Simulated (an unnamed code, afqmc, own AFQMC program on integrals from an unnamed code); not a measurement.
Ge2SiH7: results and run times by method

Ge2SiH7 has 10 atoms, and is taken here as neutral and with spin multiplicity 2. A run at the CCSD(T)/def2-QZVPP level (458 basis functions) took 32 s in the unnamed code, on one NVIDIA H100 GPU and 2 threads of an AMD EPYC 7R13 (Zen 3).

Neighbour distances: Ge–Si 2.38 Å, Ge–H 1.54 Å, Si–H 1.50 Å. Single points, computed with the unnamed code. Settings: unrestricted.

Method   Basis                       Energy (hartree)  Correlation energy (hartree)  Wall time  Hardware                                            Notes
PBE      def2-TZVP (175 functions)   −4446.87075       –                             3.5 s      2 threads, AMD EPYC 7R13 (Zen 3)
r²SCAN   def2-TZVP (175 functions)   −4447.62165       –                             8.5 s      2 threads, AMD EPYC 7R13 (Zen 3)
B3LYP    def2-TZVP (175 functions)   −4447.78738       –                             6.0 s      2 threads, AMD EPYC 7R13 (Zen 3)
PBE0     def2-TZVP (175 functions)   −4447.01675       –                             6.0 s      2 threads, AMD EPYC 7R13 (Zen 3)
ωB97M-V  def2-TZVP (175 functions)   −4447.38032       –                             19 s       2 threads, AMD EPYC 7R13 (Zen 3)
B2PLYP   def2-TZVP (175 functions)   −4446.69664       –                             8.0 s      2 threads, AMD EPYC 7R13 (Zen 3)                    33 frozen orbitals
CCSD(T)  def2-TZVPP (236 functions)  −4444.14384       −0.43013                      3.3 s      1 × NVIDIA H100 + 2 threads, AMD EPYC 7R13 (Zen 3)  33 frozen orbitals
CCSD(T)  def2-QZVPP (458 functions)  −4444.25712       −0.45041                      32 s       1 × NVIDIA H100 + 2 threads, AMD EPYC 7R13 (Zen 3)  33 frozen orbitals

No ratio to PBE/def2-TZVP is drawn for the higher levels, because of different hardware or settings or searches for a lower state.

The geometry is the same as above. Single point, run with afqmc (an in-house AFQMC program). Settings: def2-TZVP (175 functions); unrestricted; 19 correlated electrons; integrals made beforehand; AFQMC/CISD (phaseless, with the CISD trial state; statistical error 0.34 millihartree). Result: energy −4444.12584 hartree.

Neighbour distances at the start: Ge–Si 2.25 to 2.31 Å, Ge–H 1.45 to 1.61 Å, Si–H 1.46 Å. Geometry optimisation, computed with the unnamed code. Settings: def2-SVP (117 functions); unrestricted. PBE0 took 6.5 s on one NVIDIA H100 GPU and 2 threads of an AMD EPYC 7R13 (Zen 3). Result: energy −4446.39310 hartree, dipole 0.08 D.

The CCSD(T)/def2-QZVPP run was launched with:
    dft run in.yaml --threads 2 --pin off --events-out ev --progress --plain --max-ram 34560MiB --backend cuda --devices 0, --max-vram 37GiB

Each time is the wall time of a single run on a host shared with other jobs, which makes it rough. Other jobs may have used the GPU too. The times of the unnamed code are those of a development build of December 2026. Unless noted, its times include a search for a lower state from other starts. Results belong to these settings; their convergence is not shown here.
